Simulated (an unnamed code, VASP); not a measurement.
# The cost of calculations on RbPb2P3

The system is a crystal of composition RbPb2P3. A relaxation of cell and atoms at the r²SCAN+rVV10 level (6 atoms, 6×6×6 k mesh) took 59 s in the unnamed code, on 2 threads of an AMD EPYC 7R13 (Zen 3).

Starting cell: 6 atoms, space group P6/mmm, edges of 6.511, 6.511 and 4.362 Å, angles of 90°, 90° and 120°, 26.69 Å³ per atom. Relaxation of cell and atoms, run with the unnamed code. Settings: plane waves to 500 eV with PAW; a 6×6×6 k mesh; no spin polarisation. r²SCAN+rVV10 took 59 s on 2 threads of an AMD EPYC 7R13 (Zen 3). Result: relaxed volume 27.48 Å³/atom, no gap.

The cell is the same as at the start above. Single point with forces and stress, computed with VASP 6.6.1. Settings: plane waves to 500 eV with PAW (P, Pb_d, Rb_sv); a 6×6×6 k mesh; no spin polarisation; PBEsol. Result: no gap, pressure 0.0 GPa.

The r²SCAN+rVV10 run was launched with `dft run input.yaml --threads 2 --pin off --max-ram 29491MiB --backend cpu --events-out ev --progress --plain --runs-dir out`.

Times are wall-clock times, each measured once on a host shared with other jobs, which makes it rough. The times of the unnamed code are those of a development build of December 2026. The results hold for the settings shown, and need not be converged.
